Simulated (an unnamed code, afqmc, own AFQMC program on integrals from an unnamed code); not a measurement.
How long does CCSD(T) take for ScHOCl?

ScHOCl has 4 atoms, and is taken here as neutral and with spin multiplicity 4, which need not be its ground state. A run at the CCSD(T)/def2-QZVPP level (250 basis functions) took 66 s in the unnamed code, on one NVIDIA H100 GPU and 1 thread of an AMD EPYC 7R13 (Zen 3). Every run below took under five minutes.

Neighbour distances: Sc–Cl 2.35 Å, Sc–O 2.30 Å, O–H 0.98 Å. Single points, computed with the unnamed code. Settings: unrestricted.

Method    Basis                       Energy (hartree)  Correlation energy (hartree)  Wall time  Hardware                                           Notes
PBE       def2-TZVP (119 functions)   −1296.23658       –                             71 s       1 thread, AMD EPYC 7R13 (Zen 3)
r²SCAN    def2-TZVP (119 functions)   −1296.62539       –                             4.2 min    1 thread, AMD EPYC 7R13 (Zen 3)
B3LYP     def2-TZVP (119 functions)   −1296.75474       –                             60 s       1 thread, AMD EPYC 7R13 (Zen 3)
PBE0      def2-TZVP (119 functions)   −1296.29570       –                             36 s       1 thread, AMD EPYC 7R13 (Zen 3)
ωB97M-V   def2-TZVP (119 functions)   −1296.61795       –                             2.1 min    1 thread, AMD EPYC 7R13 (Zen 3)
B2PLYP    def2-TZVP (119 functions)   −1296.30105       –                             53 s       1 thread, AMD EPYC 7R13 (Zen 3)                    15 frozen orbitals
CCSD(T)   def2-TZVPP (151 functions)  −1295.24434       −0.47080                      24 s       1 × NVIDIA H100 + 1 thread, AMD EPYC 7R13 (Zen 3)  15 frozen orbitals
CCSD(T)   def2-QZVPP (250 functions)  −1295.31405       −0.50985                      66 s       1 × NVIDIA H100 + 1 thread, AMD EPYC 7R13 (Zen 3)  15 frozen orbitals
CCSDT(Q)  def2-SVP (68 functions)     −1294.76210       −0.34308                      22 s       1 × NVIDIA H100 + 1 thread, AMD EPYC 7R13 (Zen 3)  15 frozen orbitals

No ratio to PBE/def2-TZVP is drawn for the higher levels, because of different hardware or settings or searches for a lower state.

The geometry is the same as above. Single point, computed with afqmc (an in-house AFQMC program). Settings: def2-SVP (68 functions); unrestricted; 17 correlated electrons; integrals made beforehand. AFQMC/CISD (phaseless, with the CISD trial state; statistical error 0.12 millihartree) result: energy −1294.76152 hartree.

Neighbour distances at the start: Sc–Cl 2.22 Å, Sc–O 1.79 Å, O–H 0.96 Å. Geometry optimisation, run with the unnamed code. Settings: def2-SVP (68 functions); unrestricted. PBE0 took 2.2 min on one NVIDIA H100 GPU and 1 thread of an AMD EPYC 7R13 (Zen 3). Result: energy −1295.94515 hartree, dipole 6.08 D.

The CCSD(T)/def2-QZVPP run was launched with:
    dft run in.yaml --threads 1 --pin off --events-out ev --progress --plain --max-ram 15360MiB --backend cuda --devices 0, --max-vram 18GiB

Each time is the wall time of a single run on a shared host, where other jobs can slow it. Other jobs may have used the GPU too. The times of the unnamed code are those of a development build of December 2026. Unless noted, its times include a search for a lower state from other starts. Results belong to these settings; their convergence is not shown here.
